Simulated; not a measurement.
# How long does PBE0 take for C4H8BFSi?

C4H8BFSi (SMILES CC#CB(F)C[SiH3]) has 15 atoms, and is taken here as neutral and with spin multiplicity 3, which need not be its ground state. A run at the PBE0/def2-SVPD level (211 basis functions) needed 20 s, on 4 threads of an Arm Neoverse V2.

Neighbour distances include: Si–C 1.89 Å, B–F 1.34 Å, C–C 1.22 to 1.45 Å, B–C 1.53 to 1.56 Å. Single point, run with an electronic-structure code. Settings: def2-SVPD (211 functions); unrestricted. PBE0 took 20 s on 4 threads of an Arm Neoverse V2. Result: energy −570.55272 hartree.

Another geometry was used too. Neighbour distances include: Si–C 1.91 Å, B–F 1.33 Å, C–C 1.21 to 1.44 Å, B–C 1.51 to 1.56 Å. Single point, run with an electronic-structure code. Settings: def2-SVP (142 functions); unrestricted; no search from other starts. r²SCAN-D4 took 4.5 s on 4 threads of an Arm Neoverse V2. Result: energy −570.79933 hartree.

The PBE0/def2-SVPD run was launched with `dft run input.yaml --threads 4 --pin off --max-ram 7830MiB --events-out events.jsonl --progress --plain --runs-dir runs`.

Each time is the wall time of a single run on a host shared with other jobs, which makes it rough. The program was a development build of December 2026, and later builds may differ in speed. Unless noted, its times include a search for a lower state from other starts. Results belong to these settings; their convergence is not shown here.
